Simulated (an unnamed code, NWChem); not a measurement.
Timings for NbHSOClF: PBE, CCSD(T) and more

NbHSOClF (SMILES [OH][Nb]([F])(=[S])[Cl]) has 6 atoms, and is taken here as neutral and with spin multiplicity 1. A run at the CCSD(T)/def2-SVP level (100 basis functions) needed 2.0 min in the unnamed code, on 1 thread of an Arm Neoverse N1.

Neighbour distances include: Nb–Cl 2.28 Å, Nb–S 2.13 Å, Nb–F 1.85 Å, Nb–O 1.86 Å. Single points, computed with the unnamed code. Settings: def2-SVP (100 functions); core potential. Each one ran with 1 thread of an Arm Neoverse N1.

Method   Energy (hartree)  Correlation energy (hartree)  HOMO–LUMO gap (eV)  Wall time  Notes
BLYP     −1090.84728       –                             3.69                18 s
PBE      −1090.38921       –                             3.74                18 s
r²SCAN   −1090.79406       –                             4.07                42 s
HF       −1088.08449       –                             11.70               7.2 s
MP2      −1089.06351       −0.97903                      –                   10 s       12 frozen orbitals
CCSD(T)  −1089.09483       −1.01034                      –                   2.0 min    12 frozen orbitals

At the same numerical settings on the same kind of machine, r²SCAN took about 2.3 times as long as PBE, and MP2 about 0.56 times. A ratio under one can come from fewer iterations or a quieter host. No ratio to PBE is drawn for CCSD(T), since the runs differ in settings. MP2 gives 97 % of the correlation energy of CCSD(T).

The geometry is the same as above. Single points with forces, computed with NWChem 7.3.0. Settings: def2-SVP (100 functions); core potential. Each one ran with 1 thread of an AMD EPYC 9R45 (Zen 5).

Method  Energy (hartree)  HOMO–LUMO gap (eV)  Dipole (D)
PBE     −1090.38921       3.74                2.47
HF      −1088.08449       11.70               2.51
PBE0    −1090.40285       5.67                2.49

The CCSD(T) run was launched with:
    dft run molecule.yaml --threads 1 --pin off --max-ram 2610MiB --events-out events.jsonl --progress --plain --runs-dir runs

Times are wall-clock times, each measured once on a host shared with other jobs, which makes it rough. The unnamed code was a development build of December 2026, and later builds may differ in speed. Unless noted, its times include a search for a lower state from other starts. Results belong to these settings; their convergence is not shown here.
